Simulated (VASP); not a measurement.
# Timings for K8Ta8O24: PBEsol and HSE06

The system is a supercell of composition K8Ta8O24. A run at the HSE06 level (40 atoms, 1×1×1 shifted k mesh) finished in 9.8 min in VASP, with 1 MPI rank on an Intel Xeon 6975P-C (Granite Rapids).

Cell: 40 atoms, edges of 7.971 Å, angles of 90°, 12.66 Å³ per atom. Single points with forces and stress, computed with VASP 6.6.1. Settings: plane waves to 520 eV with PAW (K_sv, O, Ta_pv); a 1×1×1 shifted k mesh; no spin polarisation; symmetry off. Each one ran with 1 MPI rank on an Intel Xeon 6975P-C (Granite Rapids).
- PBEsol: 1.8 min; gap 3.06 eV, pressure 7.4 GPa, largest force 0.260 eV/Å
- HSE06 (PRECFOCK = Fast): 9.8 min; gap 4.57 eV, pressure 7.1 GPa, largest force 0.507 eV/Å

With matching settings and hardware, HSE06 took about 5.5 times as long as PBEsol. The gap is 1.51 eV wider with HSE06 than with PBEsol. The time of HSE06 includes a first step with PBE, which took 1.8 min.

Each step of the HSE06 run was launched with `mpirun -np 1 vasp_std > vasp.out`.

Times are wall-clock times, each measured once on a shared host, where other jobs can slow it. Gaps lie between the cell's highest filled and lowest empty level on the k mesh. The 1×1×1 mesh is coarse, and a denser one would cost more. The results hold for the settings shown, and need not be converged.
